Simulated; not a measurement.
The cost of calculations on C3H5ClOSi

C3H5ClOSi has 11 atoms, and is taken here with a charge of +1 and with spin multiplicity 2. A run at the PBE0-DH/def2-mTZVP level (140 basis functions) finished in 22 s, on 4 threads of an Arm Neoverse V1. Every run below took under a minute.

Neighbour distances include: Si–Cl 2.06 Å, Si–O 1.63 Å, Si–C 1.82 Å, C–C 1.30 to 1.52 Å. Single points, computed with an electronic-structure code. Settings: unrestricted. Each run used 4 threads of an Arm Neoverse V1.

Method              Basis                       Energy (hartree)  Wall time  Notes
r²SCANh-D3(BJ)-ATM  cc-pVDZ (117 functions)     −941.73729        18 s
PBE0-DH             def2-mTZVP (140 functions)  −941.41004        22 s       14 frozen orbitals; also forces

No cost ratio is given, since the runs differ in settings.

The PBE0-DH/def2-mTZVP run was launched with:
    dft run in.yaml --threads 4 --pin off --events-out ev --progress --plain --max-ram 10444MiB

Each time is the wall time of a single run on a host shared with other jobs, which makes it rough. The program was a development build of December 2026, and later builds may differ in speed. Unless noted, its times include a search for a lower state from other starts. The results hold for the settings shown, and need not be converged.
